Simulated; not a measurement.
CH3AlF2Ga: results and run times by method

CH3AlF2Ga has 8 atoms, and is taken here with a charge of +1 and with spin multiplicity 1. A run at the r²SCAN-D4/def2-SVP level (107 basis functions) needed 2.0 s, on 2 threads of an Intel Xeon Platinum 8259CL (Cascade Lake).

Neighbour distances: Al–F 1.71 Å, Al–C 1.94 Å, C–H 1.09 Å. No bond of normal length joins CH3AlF2 and Ga, which come within 2.56 Å. Single points, computed with an electronic-structure code. Each one ran with 2 threads of an Intel Xeon Platinum 8259CL (Cascade Lake).

Method     Basis                     Energy (hartree)  HOMO–LUMO gap (eV)  Wall time  Notes
r²SCAN-D4  def2-SVP (107 functions)  −2406.15439       5.24                2.0 s      no search from other starts
HF         STO-3G (45 functions)     −2375.03963       –                   1.3 s

No ratio is drawn from the two times, since the runs differ in settings.

The r²SCAN-D4/def2-SVP run was launched with:
    dft run input.yaml --threads 2 --pin off --max-ram 4350MiB --events-out events.jsonl --progress --plain --runs-dir runs

Times are wall-clock times, each measured once on a shared host, where other jobs can slow it. The times of the program are those of a development build of December 2026. Unless noted, its times include a search for a lower state from other starts. The results hold for the settings shown, and need not be converged.
